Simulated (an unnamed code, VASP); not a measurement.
# WRu19 at 2 levels of theory: results, times and hardware

The system is a slab of composition WRu19. A relaxation of the atoms at the r²SCAN+rVV10 level (20 atoms, 6×6×1 k mesh) needed 2.5 min in the unnamed code, on 4 threads of an Intel Xeon 6975P-C (Granite Rapids).

Starting cell: 20 atoms, edges of 5.392, 5.392 and 20.519 Å, angles of 90°, 90° and 120°. Relaxation of the atoms, run with the unnamed code. Settings: plane waves to 500 eV with PAW (an earlier set); a 6×6×1 k mesh; no spin polarisation. r²SCAN+rVV10 took 2.5 min on 4 threads of an Intel Xeon 6975P-C (Granite Rapids). Result: no gap.

Another structure of this composition: 20 atoms, edges of 5.380, 5.380 and 20.501 Å, angles of 90°, 90° and 120°. Single point with forces, stress and fields on a grid, run with VASP 6.6.1. Settings: plane waves to 400 eV with PAW (Ru_pv, W_sv); a 9×9×1 k mesh; no spin polarisation; PBEsol, with 1 MPI rank on an AMD EPYC (Zen 5). Result: no gap, largest force 0.016 eV/Å.

The r²SCAN+rVV10 run was launched with `dft run input.yaml --threads 4 --pin off --max-ram 10240MiB --backend cpu --events-out ev --progress --plain --runs-dir out`.

Times are wall-clock times, each measured once on a shared host, where other jobs can slow it. The unnamed code was a development build of December 2026, and later builds may differ in speed. The results hold for the settings shown, and need not be converged.
